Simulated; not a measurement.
# SiNH4O2Cl: results and run times by method

SiNH4O2Cl (SMILES N[Si](O)(O)Cl) has 9 atoms, and is taken here as neutral and with spin multiplicity 3, which need not be its ground state. A run at the PBE0/def2-TZVPD level (242 basis functions) finished in 18 s, on 2 threads of an Arm Neoverse V1.

Neighbour distances include: Si–Cl 2.07 Å, Si–O 1.64 to 1.65 Å, Si–N 1.70 Å, O–H 0.96 Å. Single point, computed with an electronic-structure code. Settings: def2-TZVPD (242 functions); unrestricted. PBE0 took 18 s on 2 threads of an Arm Neoverse V1. Result: energy −956.89338 hartree.

Another geometry was used too. Neighbour distances include: Si–Cl 2.02 Å, Si–O 1.62 Å, Si–N 1.72 Å, O–H 0.95 Å. Single point, run with an electronic-structure code. Settings: def2-SVP (98 functions); unrestricted; no search from other starts. r²SCAN-D4 took 3.6 s on 2 threads of an Arm Neoverse V1. Result: energy −956.67354 hartree.

The PBE0/def2-TZVPD run was launched with `dft run input.yaml --threads 2 --pin off --max-ram 4350MiB --events-out events.jsonl --progress --plain --runs-dir runs`.

Times are wall-clock times, each measured once on a host shared with other jobs, which makes it rough. The program was a development build of December 2026, and later builds may differ in speed. Unless noted, its times include a search for a lower state from other starts. Results belong to these settings; their convergence is not shown here.
